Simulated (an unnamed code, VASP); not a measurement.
# The cost of calculations on BaZrS3

The system is a crystal of composition BaZrS3. A run at the HSE06 level (20 atoms, 2×2×2 k mesh) finished in 2.5 min in the unnamed code, on one NVIDIA H100 GPU and 2 threads of an AMD EPYC 7R13 (Zen 3).

Cell: 20 atoms, space group Pnma, edges of 7.130, 10.030 and 7.036 Å, angles of 90°, 25.16 Å³ per atom. Single points with forces, stress and bands on a path, run with the unnamed code. Settings: no spin polarisation. Each one ran with one NVIDIA H100 GPU and 2 threads of an AMD EPYC 7R13 (Zen 3).
- PBE (plane waves to 420 eV with PAW; 4×4×4 mesh): 46 s; gap 1.04 eV, pressure 0.3 GPa, largest force 0.029 eV/Å
- r²SCAN (plane waves to 500 eV with PAW; 4×4×4 mesh): 29 s; gap 1.36 eV, pressure 0.0 GPa, largest force 0.005 eV/Å
- HSE06 (plane waves to 420 eV with PAW; 2×2×2 mesh): 2.5 min; gap 1.80 eV, pressure −0.6 GPa, largest force 0.035 eV/Å
- PBE0 (plane waves to 420 eV with PAW; 2×2×2 mesh): 2.5 min; gap 2.47 eV, pressure −0.7 GPa, largest force 0.034 eV/Å

No ratio to PBE is drawn for r²SCAN, HSE06 or PBE0, since the runs differ in settings.

Starting cell: 20 atoms, space group Pnma, edges of 7.134, 10.042 and 7.064 Å, angles of 90°, 25.30 Å³ per atom. Relaxations of cell and atoms, computed with VASP 6.6.1. Settings: plane waves to 600 eV with PAW (Ba_sv, S, Zr_sv); a 4×4×4 k mesh; no spin polarisation.
- PBE-D3(BJ): relaxed volume 24.64 Å³/atom, gap 1.01 eV
- r²SCAN: relaxed volume 25.27 Å³/atom, gap 1.34 eV

The cell relaxes to 25.27 Å³ per atom with r²SCAN, against 24.64 with PBE-D3(BJ).

The r²SCAN (VASP) run was launched with `mpirun -np 4 vasp_std > vasp.out`.

Times are wall-clock times, each measured once on a shared host, where other jobs can slow it. Other jobs may have used the GPU too. The unnamed code was a development build of December 2026, and later builds may differ in speed. Gaps are read on the k mesh, which can miss the band edges. The results hold for the settings shown, and need not be converged.
